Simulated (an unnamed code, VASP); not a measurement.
Ti6BSi2 at 2 levels of theory: results, times and hardware

The system is a slab of composition Ti6BSi2. A run at the r²SCAN+U level (9 atoms, 3×5×1 shifted k mesh) finished in 51 min in VASP, with 1 MPI rank on an Intel Xeon.

Starting cell: 9 atoms, edges of 6.712, 6.662 and 12.198 Å, angles of 90°, 90° and 59.7°. Relaxation of the atoms, computed with the unnamed code. Further output: DOS, populations and fields on a grid. Settings: plane waves to 420 eV with PAW; a 3×3×1 shifted k mesh; spin-polarised; started from an earlier run; PBE+U (U = 1.48 eV on Ti). Result: no gap, net moment 6.66 μB.

Another structure of this composition: 9 atoms, edges of 6.758, 3.469 and 16.583 Å, angles of 90°, 90° and 92.2°. Single point with forces, stress and populations, computed with VASP 6.6.1. Settings: plane waves to 460 eV with PAW (B, Si, Ti_sv); a 3×5×1 shifted k mesh; spin-polarised. r²SCAN+U (U = 1.29 eV on Ti) took 51 min with 1 MPI rank on an Intel Xeon. Result: gap 0.13 eV, largest force 2.176 eV/Å, net moment 0.98 μB.

The forces show that the atoms are well away from equilibrium. The time of r²SCAN+U includes a first step with PBE, which took 19 min.

Each step of the r²SCAN+U run was launched with:
    mpirun -np 1 vasp_std > vasp.out

Each time is the wall time of a single run on a shared host, where other jobs can slow it. Gaps lie between the cell's highest filled and lowest empty level on the k mesh. The 3×3×1 mesh is coarse, and a denser one would cost more. The results hold for the settings shown, and need not be converged.
